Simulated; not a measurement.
# C2H5GaGe: results and run times by method

C2H5GaGe has 9 atoms, and is taken here as neutral and with spin multiplicity 1. A run at the r²SCAN-D4/def2-SVP level (117 basis functions) needed 2.3 s, on 2 threads of an Intel Xeon Platinum 8375C (Ice Lake). Every run below took under ten seconds.

Neighbour distances include: Ga–Ge 2.54 Å, Ga–C 2.05 Å, C–C 1.33 Å, Ge–H 1.62 Å. Single points, computed with an electronic-structure code. Hardware for each run: 2 threads of an Intel Xeon Platinum 8375C (Ice Lake).
- r²SCAN-D4 (def2-SVP, 117 functions; no search from other starts): 2.3 s; energy −4080.36496 hartree, HOMO–LUMO gap 1.62 eV
- HF (STO-3G, 51 functions): 1.2 s; energy −4030.21925 hartree

No cost ratio is given, since the runs differ in settings.

The r²SCAN-D4/def2-SVP run was launched with `dft run input.yaml --threads 2 --pin off --max-ram 4350MiB --events-out events.jsonl --progress --plain --runs-dir runs`.

Each time is the wall time of a single run on a host shared with other jobs, which makes it rough. The program was a development build of December 2026, and later builds may differ in speed. Unless noted, its times include a search for a lower state from other starts. The results hold for the settings shown, and need not be converged.
